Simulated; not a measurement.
What r²SCAN and CCSD(T) cost for C4H6Be

C4H6Be (SMILES [BeH][CH]=CC=C) has 11 atoms, and is taken here as neutral and with spin multiplicity 1. A run at the CCSD(T)/def2-SVP level (95 basis functions) finished in 3.6 s, on 2 threads of an Intel Xeon 6975P-C (Granite Rapids). Every run below took under ten seconds.

Neighbour distances: C–C 1.34 to 1.45 Å, Be–C 1.66 Å, C–H 1.08 to 1.09 Å, Be–H 1.33 Å. Single points, run with an electronic-structure code. Each run used 2 threads of an Intel Xeon 6975P-C (Granite Rapids).

Method   Basis                       Energy (hartree)  Correlation energy (hartree)  Wall time  Notes
MP2      def2-TZVPP (227 functions)  −170.32257        −0.71319                      2.5 s      4 frozen orbitals
CCSD(T)  def2-SVP (95 functions)     −170.05343        −0.63239                      3.6 s      4 frozen orbitals

No ratio is drawn from the two times, since the runs differ in settings.

Another geometry was used too. Neighbour distances: C–C 1.33 to 1.45 Å, Be–C 1.71 Å, C–H 1.08 to 1.09 Å, Be–H 1.29 Å. Single point, run with an electronic-structure code. Settings: def2-SVP (95 functions); no search from other starts. r²SCAN-D4 took 0.68 s on 2 threads of an Intel Xeon 6975P-C (Granite Rapids). Result: energy −170.45993 hartree.

The CCSD(T)/def2-SVP run was launched with:
    dft run input.yaml --threads 2 --pin off --max-ram 4350MiB --events-out events.jsonl --progress --plain --runs-dir runs

Times are wall-clock times, each measured once on a host shared with other jobs, which makes it rough. The times of the program are those of a development build of December 2026. Unless noted, its times include a search for a lower state from other starts. Results belong to these settings; their convergence is not shown here.
